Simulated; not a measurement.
# The cost of calculations on AgBiSeS

The system is a crystal of composition AgBiSeS. A run at the r²SCAN level (4 atoms, 8×8×6 k mesh) finished in 82 s, on 1 thread of an Arm Neoverse N1.

Cell: 4 atoms, space group P4/mmm, edges of 4.024, 4.024 and 5.922 Å, angles of 90°, 23.98 Å³ per atom. Single points with forces and stress, run with an electronic-structure code. Settings: no spin polarisation.

| Method | Basis | k mesh | Gap (eV) | Pressure (GPa) | Wall time | Hardware | Notes |
| --- | --- | --- | --- | --- | --- | --- | --- |
| PBE | PAW, 420 eV | 10×10×8 | none | −0.1 | 68 s | 1 thread, AMD EPYC 9R45 (Zen 5) | also analysis of states |
| r²SCAN | PAW, 500 eV | 8×8×6 | none | −1.4 | 82 s | 1 thread, Arm Neoverse N1 | also Bader charges and fields on a grid |

No ratio is drawn from the two times, since the runs differ in hardware and settings.

The r²SCAN run was launched with `dft run input.yaml --threads 1 --pin off --max-ram 2560MiB --backend cpu --events-out ev --progress --plain --runs-dir out`.

Each time is the wall time of a single run on a shared host, where other jobs can slow it. The times of the program are those of a development build of December 2026. Results belong to these settings; their convergence is not shown here.
